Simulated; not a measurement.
# How long does PBE0 take for C10H6F12FeO6?

C10H6F12FeO6 has 35 atoms, and is taken here with a charge of −1 and with spin multiplicity 6, which need not be its ground state. A run at the PBE0-D4/def2-TZVP level (949 basis functions) finished in 23 s, on one NVIDIA H100 GPU and 2 threads of an AMD EPYC 7R13 (Zen 3). Every run below took under a minute.

Neighbour distances include: Fe–O 1.97 to 2.33 Å, C–F 1.35 Å, C–O 1.27 to 1.28 Å, C–C 1.40 to 1.54 Å. Single points, run with an electronic-structure code. Settings: def2-TZVP (949 functions); unrestricted; no search from other starts; density fitting. Each run used one NVIDIA H100 GPU and 2 threads of an AMD EPYC 7R13 (Zen 3).

| Method | Energy (hartree) | Wall time | Notes |
| --- | --- | --- | --- |
| PBE-D4 | −3296.75454 | 15 s | started from an earlier run |
| r²SCAN-D4 | −3298.09687 | 23 s | started from an earlier run |
| PBE0-D4 | −3296.73128 | 23 s |  |

No ratio to PBE-D4 is drawn for r²SCAN-D4 or PBE0-D4, because of different settings or a start from an earlier run. The highest filled level lies above zero in at least one run, where the extra charge is then held only by the finite basis.

The PBE0-D4 run was launched with `dft run in.yaml --threads 2 --pin off --events-out ev --progress --plain --max-ram 22528MiB --backend cuda --devices 0, --max-vram 18GiB`.

Times are wall-clock times, each measured once on a shared host, where other jobs can slow it. Other jobs may have used the GPU too. The times of the program are those of a development build of December 2026. Results belong to these settings; their convergence is not shown here.
